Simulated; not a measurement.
# La2Si3: results and run times by method

The system is a crystal of composition La2Si3. A run at the HSE06 level (5 atoms, 6×6×6 k mesh) took 4.1 min, on 8 threads of an Intel Xeon at 2.5 GHz (Skylake/Cascade Lake). Every run below took under five minutes.

Starting cell: 5 atoms, space group Imm2, edges of 7.815 Å, angles of 150.2°, 147.9° and 44.4°, 25.18 Å³ per atom. Relaxations at fixed volume, run with an electronic-structure code. Settings: an 8×8×8 k mesh; no spin polarisation. Each run used 8 threads of an Arm Neoverse V1.
- BLYP (plane waves to 420 eV with PAW): 23 s; no gap
- PBEsol-D3(BJ) (plane waves to 420 eV with PAW): 22 s; no gap
- r²SCAN+rVV10 (plane waves to 500 eV with PAW): 52 s; no gap

No ratio to BLYP is drawn for r²SCAN+rVV10, since the runs differ in settings.

The cell is the same as at the start above. Single points with forces, stress and populations, run with an electronic-structure code. Settings: plane waves to 420 eV with PAW; a 6×6×6 k mesh; no spin polarisation. Each one ran with 8 threads of an Intel Xeon at 2.5 GHz (Skylake/Cascade Lake).
- PBE (also fields on a grid): 6.0 s; no gap, pressure −0.3 GPa, largest force 0.049 eV/Å
- HSE06 (also DOS): 4.1 min; no gap, pressure −0.9 GPa, largest force 0.182 eV/Å

No cost ratio is given, since the runs differ in settings.

The HSE06 run was launched with `dft run input.yaml --threads 8 --pin off --max-ram 12288MiB --backend cpu --events-out ev --progress --plain --runs-dir out`.

Each time is the wall time of a single run on a host shared with other jobs, which makes it rough. The times of the program are those of a development build of December 2026. Results belong to these settings; their convergence is not shown here.
